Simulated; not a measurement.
What r²SCANh and B3LYP cost for C2H3FSZn

C2H3FSZn (SMILES FC[C](=S)[ZnH]) has 8 atoms, and is taken here as neutral and with spin multiplicity 3, which need not be its ground state. A run at the B3LYP-D3(BJ)-ATM/x2c-TZVPPall level (241 basis functions) needed 8.5 s, on 4 threads of an Intel Xeon Platinum 8259CL (Cascade Lake). Every run below took under a minute.

Neighbour distances include: Zn–C 1.96 Å, C–S 1.62 Å, C–F 1.39 Å, C–C 1.48 Å. Single point with forces, computed with an electronic-structure code. Settings: x2c-TZVPPall (241 functions); unrestricted. B3LYP-D3(BJ)-ATM took 8.5 s on 4 threads of an Intel Xeon Platinum 8259CL (Cascade Lake). Result: energy −2373.24545 hartree, dipole 0.45 D.

Another geometry was used too. Neighbour distances include: Zn–C 1.96 Å, C–S 1.57 Å, C–F 1.39 Å, C–C 1.44 Å. The geometry need not be a minimum. Single point, run with an electronic-structure code. Settings: cc-pVDZ (118 functions); unrestricted. r²SCANh took 15 s on 4 threads of an Intel Xeon Platinum 8259CL (Cascade Lake). Result: energy −2355.23288 hartree.

The B3LYP-D3(BJ)-ATM/x2c-TZVPPall run was launched with:
    dft run in.yaml --threads 4 --pin off --events-out ev --progress --plain --max-ram 10444MiB

Times are wall-clock times, each measured once on a host shared with other jobs, which makes it rough. The program was a development build of December 2026, and later builds may differ in speed. Unless noted, its times include a search for a lower state from other starts. The results hold for the settings shown, and need not be converged.
